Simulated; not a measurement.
# Timings for CuZn64S64: PBE, HSE06 and more

The system is a supercell of composition CuZn64S64. A run at the HSE06 level (129 atoms, 1×1×1 shifted k mesh) needed 4.3 min, on one NVIDIA H100 GPU and 4 threads of an AMD EPYC 7R13 (Zen 3), building on an earlier run.

Cell: 129 atoms, edges of 15.397 Å, angles of 60°, 20.01 Å³ per atom. Single points with forces, run with an electronic-structure code. Settings: spin-polarised; total moment held. Each run used one NVIDIA H100 GPU and 4 threads of an AMD EPYC 7R13 (Zen 3).
- PBE (plane waves to 420 eV with PAW (an earlier set); 2×2×2 shifted mesh; started from an earlier run; also populations, field gradients and analysis of states): 95 s; no gap, largest force 0.207 eV/Å, net moment 1.00 μB
- r²SCAN (plane waves to 500 eV with PAW (an earlier set); 1×1×1 shifted mesh): 14 s; gap 0.05 eV, largest force 0.075 eV/Å, net moment 1.00 μB
- HSE06 (plane waves to 420 eV with PAW (an earlier set); 1×1×1 shifted mesh; started from an earlier run; also populations, field gradients and analysis of states): 4.3 min; largest force 0.068 eV/Å

No ratio to PBE is drawn for r²SCAN or HSE06, since the runs differ in settings. At one k point in this cell, the results of HSE06 may be off.

Times are wall-clock times, each measured once on a host shared with other jobs, which makes it rough. Other jobs may have used the GPU too. The program was a development build of December 2026, and later builds may differ in speed. With spin, its times can include a search for a lower state. Gaps lie between the cell's highest filled and lowest empty level on the k mesh. Results belong to these settings; their convergence is not shown here.
